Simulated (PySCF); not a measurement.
# What ωB97X-D and PBE0 cost for C5H7NSSi

C5H7NSSi (SMILES CS[SiH2]CC#CC#N) has 15 atoms, and is taken here as neutral and with spin multiplicity 1. A run at the PBE0/def2-SVP level (155 basis functions) needed 14 s in PySCF, on 1 thread of an Intel Xeon Platinum 8259CL (Cascade Lake).

Neighbour distances include: Si–S 2.14 Å, C–S 1.82 Å, Si–C 1.93 Å, C–N 1.15 Å. NMR calculation, run with PySCF 2.14.0 (with in-house routines). Settings: pcSseg-1 (185 functions); density fitting. ωB97X-D took 45 s on 1 thread of an Intel Xeon Platinum 8259CL (Cascade Lake). Result: mean C shielding 128.9 ppm, mean H shielding 28.92 ppm, HOMO–LUMO gap 9.55 eV.

The geometry is the same as above. Single point, computed with PySCF 2.14.0 (with in-house routines). Settings: def2-SVP (155 functions); density fitting. PBE0 took 14 s on 1 thread of an Intel Xeon Platinum 8259CL (Cascade Lake). Result: energy −936.16279 hartree, HOMO–LUMO gap 5.99 eV, dipole 3.88 D.

Times are wall-clock times, each measured once on a shared host, where other jobs can slow it. Results belong to these settings; their convergence is not shown here.
